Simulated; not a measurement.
# What r²SCAN and CCSD(T) cost for CHS2Se

CHS2Se (SMILES S=C(S)[Se-]) has 5 atoms, and is taken here with a charge of −1 and with spin multiplicity 1. A run at the CCSD(T)/def2-SVPD level (123 basis functions) finished in 16 s, on 2 threads of an Intel Xeon at 2.7 GHz. Every run below took under a minute.

Neighbour distances: C–Se 1.84 Å, C–S 1.67 to 1.79 Å, S–H 1.36 Å. Single points, computed with an electronic-structure code. Each one ran with 2 threads of an Intel Xeon at 2.7 GHz.

| Method | Basis | Energy (hartree) | Correlation energy (hartree) | HOMO–LUMO gap (eV) | Wall time | Notes |
| --- | --- | --- | --- | --- | --- | --- |
| PBE0 | def2-TZVPD (195 functions) | −3236.14748 | – | 3.83 | 6.6 s | also forces |
| MP2 | def2-TZVPPD (213 functions) | −3234.22494 | −0.79451 | – | 6.3 s | 20 frozen orbitals |
| CCSD(T) | def2-SVPD (123 functions) | −3233.54931 | −0.72237 | – | 16 s | 20 frozen orbitals |

No ratio to PBE0/def2-TZVPD is drawn for MP2/def2-TZVPPD or CCSD(T)/def2-SVPD, since the runs differ in settings.

Another geometry was used too. Neighbour distances: C–Se 1.82 Å, C–S 1.65 to 1.79 Å, S–H 1.33 Å. Single point, run with an electronic-structure code. Settings: def2-SVPD (123 functions); no search from other starts. r²SCAN-D4 took 2.3 s on 2 threads of an Intel Xeon at 2.7 GHz. Result: energy −3236.08241 hartree.

The CCSD(T)/def2-SVPD run was launched with `dft run input.yaml --threads 2 --pin off --max-ram 4350MiB --events-out events.jsonl --progress --plain --runs-dir runs`.

Each time is the wall time of a single run on a shared host, where other jobs can slow it. The times of the program are those of a development build of December 2026. Unless noted, its times include a search for a lower state from other starts. Results belong to these settings; their convergence is not shown here.
